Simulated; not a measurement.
# The cost of calculations on WBr4Cl2

The system is a crystal of composition WBr4Cl2. A run at the r²SCAN level (7 atoms, 4×4×10 k mesh) finished in 66 s, on 1 thread of an Arm Neoverse V1. Every run below took under five minutes.

Starting cell: 7 atoms, space group C2/m, edges of 5.032, 5.032 and 8.674 Å, angles of 106.2°, 106.2° and 90°, 28.82 Å³ per atom. Relaxation of cell and atoms, run with an electronic-structure code. Settings: plane waves to 420 eV with PAW; a 3×3×2 k mesh; no spin polarisation. PBE took 18 s on 1 thread of an Arm Neoverse V1. Result: relaxed volume 30.12 Å³/atom, no gap.

Another cell: 7 atoms, edges of 8.927, 8.927 and 3.576 Å, angles of 113.5°, 113.5° and 87.8°, 33.88 Å³ per atom. Single point with forces and stress, run with an electronic-structure code. Settings: plane waves to 500 eV with PAW; a 4×4×10 k mesh; no spin polarisation. r²SCAN took 66 s on 1 thread of an Arm Neoverse V1. Result: no gap, pressure −0.9 GPa, largest force 0.222 eV/Å.

The r²SCAN run was launched with `dft run input.yaml --threads 1 --pin off --max-ram 2560MiB --backend cpu --events-out ev --progress --plain --runs-dir out`.

Times are wall-clock times, each measured once on a shared host, where other jobs can slow it. The times of the program are those of a development build of December 2026. Results belong to these settings; their convergence is not shown here.
